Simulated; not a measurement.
# What PBE and CCSD(T) cost for Ba2S2

Ba2S2 has 4 atoms, and is taken here as neutral and with spin multiplicity 1. A run at the CCSD(T)/def2-TZVPP level (164 basis functions) took 15 s, on 4 threads of an Arm Neoverse V1, building on an earlier run. Every run below took under a minute.

Neighbour distances: Ba–Ba 4.03 Å, Ba–S 2.81 Å. Single points, run with an electronic-structure code. Settings: no search from other starts; core potential; started from an earlier run. Each one ran with 4 threads of an Arm Neoverse V1.

| Method | Basis | Energy (hartree) | Correlation energy (hartree) | HOMO–LUMO gap (eV) | Wall time | Notes |
| --- | --- | --- | --- | --- | --- | --- |
| PBE-D4 | def2-TZVP (154 functions) | −847.29912 | – | 2.28 | 3.0 s |  |
| B97M-V | def2-TZVP (154 functions) | −847.40634 | – | 2.41 | 9.5 s |  |
| r²SCAN-D4 | def2-TZVP (154 functions) | −847.56822 | – | 2.87 | 6.6 s |  |
| BHLYP-D4 | def2-TZVP (154 functions) | −847.44128 | – | 4.79 | 4.0 s |  |
| CAM-B3LYP-D4 | def2-TZVP (154 functions) | −847.53855 | – | 5.22 | 4.5 s |  |
| ωB97M-V | def2-TZVP (154 functions) | −847.40511 | – | 6.19 | 13 s |  |
| PBE-QIDH | def2-TZVP (154 functions) | −846.99333 | – | – | 5.0 s | 10 frozen orbitals |
| MP2 | def2-TZVP (154 functions) | −846.19673 | −0.68384 | – | 1.2 s | 10 frozen orbitals |
| RPA@PBE | def2-TZVP (154 functions) | −846.57136 | −1.10639 | – | 4.1 s | 10 frozen orbitals |
| CCSD(T) | def2-TZVPP (164 functions) | −846.27892 | −0.76584 | – | 15 s | 10 frozen orbitals |

No ratio to PBE-D4/def2-TZVP is drawn for the higher levels, because of different settings or a start from an earlier run.

The CCSD(T)/def2-TZVPP run was launched with `dft run in.yaml --threads 4 --pin off --events-out ev --progress --plain --max-ram 3916MiB`.

Times are wall-clock times, each measured once on a host shared with other jobs, which makes it rough. The program was a development build of December 2026, and later builds may differ in speed. The results hold for the settings shown, and need not be converged.
